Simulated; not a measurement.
# Timings for In4BiAs3: PBE, HSE06 and more

The system is a crystal of composition In4BiAs3. A run at the HSE06 level (8 atoms, 2×2×2 k mesh) finished in 21 s, on one NVIDIA H100 GPU and 2 threads of an AMD EPYC 7R13 (Zen 3). Every run below took under a minute.

Cell: 8 atoms, space group P-43m, edges of 6.272 Å, angles of 90°, 30.85 Å³ per atom. Single points with forces, stress and bands on a path, computed with an electronic-structure code. Settings: no spin polarisation.
- PBE (plane waves to 420 eV with PAW; 4×4×4 mesh; also fields on a grid): 20 s on 2 threads of an AMD EPYC 7R13 (Zen 3); no gap, pressure 1.8 GPa, largest force 0.023 eV/Å
- r²SCAN (plane waves to 500 eV with PAW; 4×4×4 mesh): 13 s on 2 threads of an AMD EPYC 7R13 (Zen 3); no gap, pressure 0.0 GPa, largest force 0.000 eV/Å
- HSE06 (plane waves to 420 eV with PAW; 2×2×2 mesh): 21 s on one NVIDIA H100 GPU and 2 threads of an AMD EPYC 7R13 (Zen 3); no gap, pressure 0.6 GPa, largest force 0.076 eV/Å

No ratio to PBE is drawn for r²SCAN or HSE06, since the runs differ in hardware or settings.

Starting cell: 8 atoms, space group P-43m, edges of 6.354 Å, angles of 90°, 32.07 Å³ per atom. Relaxation of cell and atoms, run with an electronic-structure code. Settings: plane waves to 500 eV with PAW; a 4×4×4 k mesh; no spin polarisation. r²SCAN took 49 s on 2 threads of an AMD EPYC 7R13 (Zen 3). Result: relaxed volume 30.85 Å³/atom, no gap.

The r²SCAN (relaxation) run was launched with `dft run input.yaml --threads 2 --pin off --max-ram 20275MiB --backend cpu --events-out ev --progress --plain --runs-dir out`.

Each time is the wall time of a single run on a host shared with other jobs, which makes it rough. Other jobs may have used the GPU too. The program was a development build of December 2026, and later builds may differ in speed. The 2×2×2 mesh is coarse, and a denser one would cost more. Results belong to these settings; their convergence is not shown here.
